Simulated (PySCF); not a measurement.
# Timings for C7H10O2: OLYP and CAM-B3LYP

C7H10O2 (SMILES O=CC12CCC(CC1)O2) has 19 atoms, and is taken here as neutral and with spin multiplicity 1. An NMR calculation at the CAM-B3LYP/6-31G* level (146 basis functions) finished in 36 s in PySCF, on 1 thread of an Arm Neoverse V2. Every run below took under a minute.

Neighbour distances: C–O 1.20 to 1.42 Å, C–C 1.50 to 1.55 Å, C–H 1.09 to 1.11 Å. NMR calculations, computed with PySCF 2.14.0 (with in-house routines). Settings: density fitting. Each run used 1 thread of an Arm Neoverse V2.

| Method | Basis | Mean C shielding (ppm) | Mean H shielding (ppm) | HOMO–LUMO gap (eV) | Wall time | Notes |
| --- | --- | --- | --- | --- | --- | --- |
| OLYP | def2-SVP (176 functions) | 120.8 | 29.06 | 3.93 | 35 s |  |
| CAM-B3LYP | 6-31G* (146 functions) | 125.1 | 29.57 | 9.47 | 36 s | also field gradients and fields on a grid |

No ratio is drawn from the two times, since the runs differ in settings.

Each time is the wall time of a single run on a host shared with other jobs, which makes it rough. Results belong to these settings; their convergence is not shown here.
